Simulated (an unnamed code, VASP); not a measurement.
# The cost of calculations on Li2Cu3Zn

The system is a crystal of composition Li2Cu3Zn. A run at the r²SCAN level (6 atoms, 9×9×8 k mesh) needed 89 min in VASP, with 1 MPI rank on an Intel Xeon (Emerald Rapids).

Starting cell: 6 atoms, space group R-3m, edges of 4.913 Å, angles of 59.3°, 13.76 Å³ per atom. Relaxation of cell and atoms, computed with the unnamed code. Settings: plane waves to 420 eV with PAW; a 6×6×6 k mesh; no spin polarisation; PBE. Result: relaxed volume 14.31 Å³/atom, no gap.

Another cell: 6 atoms, space group R-3m, edges of 4.863, 4.863 and 4.913 Å, angles of 60.3°, 60.3° and 60°, 13.76 Å³ per atom. Single point with forces and stress, computed with VASP 6.6.1. Settings: plane waves to 830 eV with PAW (Cu, Li_sv, Zn); a 9×9×8 k mesh; no spin polarisation; symmetry off. r²SCAN took 89 min with 1 MPI rank on an Intel Xeon (Emerald Rapids). Result: no gap, pressure 0.4 GPa, largest force 0.016 eV/Å.

The time of r²SCAN includes a first step with PBE, which took 23 min.

Each step of the r²SCAN run was launched with `mpirun -np 1 vasp_std > vasp.out`.

Times are wall-clock times, each measured once on a shared host, where other jobs can slow it. The results hold for the settings shown, and need not be converged.
